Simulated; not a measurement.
# Timings for GeSiH6O2: PBE, CCSD(T) and more

GeSiH6O2 (SMILES O[SiH2][GeH2][OH]) has 10 atoms, and is taken here as neutral and with spin multiplicity 1. A run at the CCSD(T)/def2-TZVPP level (236 basis functions) took 2.1 min, on 4 threads of an Arm Neoverse V2. Every run below took under five minutes.

Neighbour distances include: Ge–Si 2.39 Å, Ge–O 1.79 Å, Si–O 1.65 Å, Ge–H 1.55 Å. Single points, run with an electronic-structure code. Each one ran with 4 threads of an Arm Neoverse V2.

| Method | Basis | Energy (hartree) | Correlation energy (hartree) | HOMO–LUMO gap (eV) | Dipole (D) | Wall time | Notes |
| --- | --- | --- | --- | --- | --- | --- | --- |
| LDA | def2-TZVPP (236 functions) | −2515.25470 | – | 4.82 | – | 1.2 s |  |
| revPBE-D4 | def2-TZVPP (236 functions) | −2520.43652 | – | 5.04 | – | 1.7 s |  |
| B97M-V | def2-TZVPP (236 functions) | −2520.18461 | – | 5.53 | – | 8.0 s |  |
| r²SCAN-D4 | def2-TZVPP (236 functions) | −2520.58405 | – | 5.59 | 1.66 | 4.0 s | also forces |
| HSE06-D4 | def2-TZVPP (236 functions) | −2520.13619 | – | 6.28 | – | 2.9 s |  |
| LC-ωPBE | def2-TZVPP (236 functions) | −2520.24632 | – | 11.82 | – | 2.1 s |  |
| PBE0-D4 | def2-TZVPP (236 functions) | −2520.14978 | – | 7.05 | – | 2.6 s |  |
| PBE-QIDH | def2-TZVPP (236 functions) | −2519.71528 | – | – | – | 4.5 s | 16 frozen orbitals |
| MP2 | def2-QZVPP (453 functions) | −2518.90641 | −1.18094 | – | – | 17 s | 16 frozen orbitals |
| RPA@PBE | def2-TZVPP (236 functions) | −2518.99094 | −1.39544 | – | – | 4.1 s | 16 frozen orbitals |
| CCSD(T) | def2-TZVPP (236 functions) | −2518.59443 | −0.92805 | – | – | 2.1 min | 16 frozen orbitals |

On like hardware and at like settings, PBE-QIDH/def2-TZVPP took about 3.7 times as long as LDA/def2-TZVPP, RPA@PBE/def2-TZVPP about 3.4 times and CCSD(T)/def2-TZVPP about 100 times. No ratio to LDA/def2-TZVPP is drawn for r²SCAN-D4/def2-TZVPP or MP2/def2-QZVPP, since the runs differ in settings.

Another geometry was used too. Neighbour distances include: Ge–Si 2.39 Å, Ge–O 1.79 Å, Si–O 1.65 Å, Ge–H 1.54 to 1.55 Å. Single points, run with an electronic-structure code.

| Method | Basis | Energy (hartree) | Correlation energy (hartree) | HOMO–LUMO gap (eV) | Dipole (D) | Wall time | Hardware | Notes |
| --- | --- | --- | --- | --- | --- | --- | --- | --- |
| PBE-D4 | def2-TZVPP (236 functions) | −2520.06446 | – | 4.70 | 2.28 | 3.5 s | 2 threads, AMD EPYC 7R13 (Zen 3) | also forces |
| MP2 | def2-QZVPP (453 functions) | −2518.90633 | −1.18100 | – | – | 3.0 s | 1 × NVIDIA H100 + 2 threads, AMD EPYC 7R13 (Zen 3) | 16 frozen orbitals |
| CCSD(T) | def2-TZVPP (236 functions) | −2518.59443 | −0.92820 | – | – | 2.5 s | 1 × NVIDIA H100 + 2 threads, AMD EPYC 7R13 (Zen 3) | 16 frozen orbitals |

No ratio to PBE-D4/def2-TZVPP is drawn for MP2/def2-QZVPP or CCSD(T)/def2-TZVPP, since the runs differ in hardware and settings.

Neighbour distances at the start include: Ge–Si 2.33 Å, Ge–O 1.76 Å, Si–O 1.62 Å, Ge–H 1.51 to 1.53 Å. Geometry optimisation, computed with an electronic-structure code. Settings: def2-TZVP (183 functions). PBE0-D4 took 13 s on one NVIDIA H100 GPU and 2 threads of an AMD EPYC 7R13 (Zen 3). Result: energy −2520.14554 hartree, dipole 2.47 D.

The CCSD(T)/def2-TZVPP (CPU) run was launched with `dft run in.yaml --threads 4 --pin off --events-out ev --progress --plain --max-ram 10444MiB`.

Each time is the wall time of a single run on a shared host, where other jobs can slow it. Other jobs may have used the GPU too. The times of the program are those of a development build of December 2026. Unless noted, its times include a search for a lower state from other starts. Results belong to these settings; their convergence is not shown here.
